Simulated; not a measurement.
# Ag3H3 at 3 levels of theory: results, times and hardware

Ag3H3 has 6 atoms, and is taken here as neutral and with spin multiplicity 3, which need not be its ground state. A run at the PBE0-D4/def2-TZVP level (138 basis functions) needed 3.8 s, on 4 threads of an Arm Neoverse V2.

Neighbour distances: Ag–Ag 2.79 to 2.92 Å, Ag–H 1.71 to 2.00 Å, H–H 0.77 Å. Single points, run with an electronic-structure code. Settings: def2-TZVP (138 functions); unrestricted; no search from other starts; core potential. Each run used 4 threads of an Arm Neoverse V2.
- PBE-D4 (started from an earlier run): 2.6 s; energy −442.74571 hartree
- r²SCAN-D4 (started from an earlier run): 6.0 s; energy −442.85489 hartree
- PBE0-D4: 3.8 s; energy −442.68271 hartree

No ratio to PBE-D4 is drawn for r²SCAN-D4 or PBE0-D4, because of different settings or a start from an earlier run.

The PBE0-D4 run was launched with `dft run in.yaml --threads 4 --pin off --events-out ev --progress --plain --max-ram 3916MiB`.

Times are wall-clock times, each measured once on a host shared with other jobs, which makes it rough. The times of the program are those of a development build of December 2026. Results belong to these settings; their convergence is not shown here.
